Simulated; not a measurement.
# What HF and r²SCAN cost for C6H7NO

C6H7NO (SMILES NC1C=CC=C1C=O) has 15 atoms, and is taken here as neutral and with spin multiplicity 1. A run at the r²SCAN-D4/def2-SVP level (147 basis functions) took 5.1 s, on 2 threads of an Intel Xeon at 2.5 GHz (Skylake/Cascade Lake). Every run below took under ten seconds.

Neighbour distances include: C–O 1.21 Å, C–N 1.45 Å, C–C 1.34 to 1.51 Å, N–H 1.01 Å. Single points, computed with an electronic-structure code. Each one ran with 2 threads of an Intel Xeon at 2.5 GHz (Skylake/Cascade Lake).

| Method | Basis | Energy (hartree) | HOMO–LUMO gap (eV) | Wall time | Notes |
| --- | --- | --- | --- | --- | --- |
| r²SCAN-D4 | def2-SVP (147 functions) | −362.29472 | 2.93 | 5.1 s | no search from other starts |
| HF | STO-3G (47 functions) | −355.98289 | – | 1.0 s |  |

No ratio is drawn from the two times, since the runs differ in settings.

The r²SCAN-D4/def2-SVP run was launched with `dft run input.yaml --threads 2 --pin off --max-ram 5220MiB --events-out events.jsonl --progress --plain --runs-dir runs`.

Each time is the wall time of a single run on a shared host, where other jobs can slow it. The program was a development build of December 2026, and later builds may differ in speed. Unless noted, its times include a search for a lower state from other starts. The results hold for the settings shown, and need not be converged.
